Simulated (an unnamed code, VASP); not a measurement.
# How long does r²SCAN take for Ru19Co?

The system is a slab of composition Ru19Co. A relaxation of the atoms at the r²SCAN+rVV10 level (20 atoms, 9×9×1 k mesh) took 42 s in the unnamed code, on one NVIDIA H100 GPU and 2 threads of an AMD EPYC 7R13 (Zen 3).

Starting cell: 20 atoms, edges of 5.392, 5.392 and 20.519 Å, angles of 90°, 90° and 120°. Relaxation of the atoms, computed with the unnamed code. Further output: populations. Settings: plane waves to 500 eV with PAW (an earlier set); a 9×9×1 k mesh; spin-polarised. r²SCAN+rVV10 took 42 s on one NVIDIA H100 GPU and 2 threads of an AMD EPYC 7R13 (Zen 3). Result: no gap, net moment 1.16 μB.

Another structure of this composition: 20 atoms, edges of 5.380, 5.380 and 20.501 Å, angles of 90°, 90° and 120°. Single point with forces and stress, computed with VASP 6.6.1. Settings: plane waves to 520 eV with PAW (Co, Ru_pv); a 9×9×1 k mesh; no spin polarisation; PBEsol. Result: no gap, largest force 0.012 eV/Å.

Times are wall-clock times, each measured once on a host shared with other jobs, which makes it rough. Other jobs may have used the GPU too. The unnamed code was a development build of December 2026, and later builds may differ in speed. With spin, its times can include a search for a lower state. Some runs may not have reached the lowest state. Results belong to these settings; their convergence is not shown here.
